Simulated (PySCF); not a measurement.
# C6H9F3S2 at 2 levels of theory: results, times and hardware

C6H9F3S2 (SMILES CC1CCC(C(F)(F)F)SS1) has 20 atoms, and is taken here as neutral and with spin multiplicity 1. An NMR calculation at the PBE0/6-31G* level (180 basis functions) finished in 35 s in PySCF, on 1 thread of an Arm Neoverse V1. Every run below took under a minute.

Neighbour distances include: S–S 2.02 Å, C–S 1.85 Å, C–F 1.34 to 1.35 Å, C–C 1.52 to 1.54 Å. NMR calculation, computed with PySCF 2.14.0 (with in-house routines). Settings: 6-31G* (180 functions); density fitting. PBE0 took 35 s on 1 thread of an Arm Neoverse V1. Result: mean C shielding 147.4 ppm, mean H shielding 30.31 ppm, HOMO–LUMO gap 6.11 eV.

Another geometry was used too. Neighbour distances include: S–S 2.05 Å, C–S 1.82 to 1.83 Å, C–F 1.34 Å, C–C 1.52 to 1.53 Å. NMR calculation, computed with PySCF 2.14.0 (with in-house routines). Settings: def2-SVP (207 functions); density fitting. OLYP took 57 s on 1 thread of an Arm Neoverse V1. Result: mean C shielding 140.8 ppm, mean H shielding 29.75 ppm, HOMO–LUMO gap 3.93 eV.

Each time is the wall time of a single run on a shared host, where other jobs can slow it. Results belong to these settings; their convergence is not shown here.
